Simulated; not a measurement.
# Timings for MgAu2F8: r²SCAN, HSE06 and more

The system is a periodic cell of composition MgAu2F8. A run at the HSE06 level (22 atoms, 4×2×2 k mesh) finished in 3.5 min, on 6 threads of an Intel Xeon 6975P-C (Granite Rapids). Every run below took under five minutes.

Cell: 22 atoms, space group P2_1/c, edges of 5.495, 5.551 and 10.699 Å, angles of 90°, 109.5° and 90°, 13.98 Å³ per atom. Single points with forces, stress, DOS, Bader charges, populations and fields on a grid, run with an electronic-structure code. Settings: no spin polarisation. Each one ran with 6 threads of an Intel Xeon 6975P-C (Granite Rapids).

| Method | Basis | k mesh | Gap (eV) | Pressure (GPa) | Largest force (eV/Å) | Wall time | Notes |
| --- | --- | --- | --- | --- | --- | --- | --- |
| r²SCAN | PAW (an earlier set), 500 eV | 4×4×2 | 2.57 | 0.0 | 0.003 | 60 s | also bands on a path |
| HSE06 | PAW (an earlier set), 420 eV | 4×2×2 | 4.18 | −0.2 | 0.409 | 3.5 min | also bands on a path |
| PBE0 | PAW (an earlier set), 420 eV | 4×2×2 | 4.97 | −0.3 | 0.402 | 2.0 min |  |

No ratio to r²SCAN is drawn for HSE06 or PBE0, since the runs differ in settings.

Starting cell: 22 atoms, space group P2_1/c, edges of 5.489, 5.521 and 10.792 Å, angles of 90°, 109.4° and 90°, 14.02 Å³ per atom. Relaxation of cell and atoms, computed with an electronic-structure code. Settings: plane waves to 500 eV with PAW (an earlier set); a 4×4×2 k mesh; no spin polarisation. r²SCAN took 84 s on 6 threads of an Intel Xeon 6975P-C (Granite Rapids). Result: relaxed volume 13.98 Å³/atom, gap 2.57 eV.

The HSE06 run was launched with `dft run input.yaml --threads 6 --pin off --max-ram 14336MiB --backend cpu --events-out ev --progress --plain --runs-dir out`.

Each time is the wall time of a single run on a shared host, where other jobs can slow it. The times of the program are those of a development build of December 2026. Gaps are read on the k mesh, which can miss the band edges. Results belong to these settings; their convergence is not shown here.
